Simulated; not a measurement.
GaSi3: results and run times by method

The system is a crystal of composition GaSi3. A relaxation of cell and atoms at the r²SCAN level (8 atoms, 12×12×8 k mesh) needed 7.3 min, on 1 thread of an Arm Neoverse V2.

Starting cell: 8 atoms, space group P6_3/mmc, edges of 5.664, 5.664 and 4.546 Å, angles of 90°, 90° and 120°, 15.78 Å³ per atom. Relaxations of cell and atoms, computed with an electronic-structure code. Settings: a 12×12×8 k mesh; no spin polarisation.

Method  Basis        Relaxed volume (Å³/atom)  Gap (eV)  Wall time  Hardware
PBE     PAW, 420 eV  15.68                     none      5.8 min    1 thread, Arm Neoverse V1
r²SCAN  PAW, 500 eV  15.05                     none      7.3 min    1 thread, Arm Neoverse V2

No ratio is drawn from the two times, since the runs differ in hardware and settings.

The r²SCAN run was launched with:
    dft run input.yaml --threads 1 --pin off --max-ram 2560MiB --backend cpu --events-out ev --progress --plain --runs-dir out

Each time is the wall time of a single run on a host shared with other jobs, which makes it rough. The times of the program are those of a development build of December 2026. Results belong to these settings; their convergence is not shown here.
